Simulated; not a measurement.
# What PBE and CCSD(T) cost for C3H3N

C3H3N has 7 atoms, and is taken here with a charge of +1 and with spin multiplicity 2. A run at the CCSD(T)/def2-TZVPP level (166 basis functions) took 1.8 min, on 2 threads of an Arm Neoverse V2. Every run below took under five minutes.

Neighbour distances: C–N 1.23 Å, C–C 1.27 to 1.31 Å, N–H 1.02 Å, C–H 1.09 Å. Single points, computed with an electronic-structure code. Settings: unrestricted. Each run used 2 threads of an Arm Neoverse V2.

| Method | Basis | Energy (hartree) | Correlation energy (hartree) | Wall time | Notes |
| --- | --- | --- | --- | --- | --- |
| PBE-D4 | def2-TZVPP (166 functions) | −170.31083 | – | 2.6 s |  |
| r²SCAN-D4 | def2-TZVPP (166 functions) | −170.41915 | – | 7.0 s |  |
| B3LYP-D4 | def2-TZVPP (166 functions) | −170.52448 | – | 3.6 s |  |
| PBE0-D4 | def2-TZVPP (166 functions) | −170.30671 | – | 4.6 s |  |
| ωB97M-V | def2-TZVPP (166 functions) | −170.44097 | – | 12 s |  |
| B2PLYP | def2-TZVPP (166 functions) | −170.36762 | – | 9.0 s | 4 frozen orbitals |
| MP2 | def2-QZVPP (318 functions) | −170.09966 | −0.61695 | 61 s | 4 frozen orbitals |
| CCSD(T) | def2-TZVPP (166 functions) | −170.13799 | −0.66215 | 1.8 min | 4 frozen orbitals |

No ratio to PBE-D4/def2-TZVPP is drawn for the higher levels, because of different settings or searches for a lower state. ⟨S²⟩ of the unrestricted determinant reaches 1.36, against 0.75 for a pure spin state. The T1 diagnostic reaches 0.057, so coupled cluster is less dependable here than usual.

The CCSD(T)/def2-TZVPP run was launched with `dft run in.yaml --threads 2 --pin off --events-out ev --progress --plain --max-ram 4352MiB`.

Each time is the wall time of a single run on a shared host, where other jobs can slow it. The program was a development build of December 2026, and later builds may differ in speed. Unless noted, its times include a search for a lower state from other starts. Results belong to these settings; their convergence is not shown here.
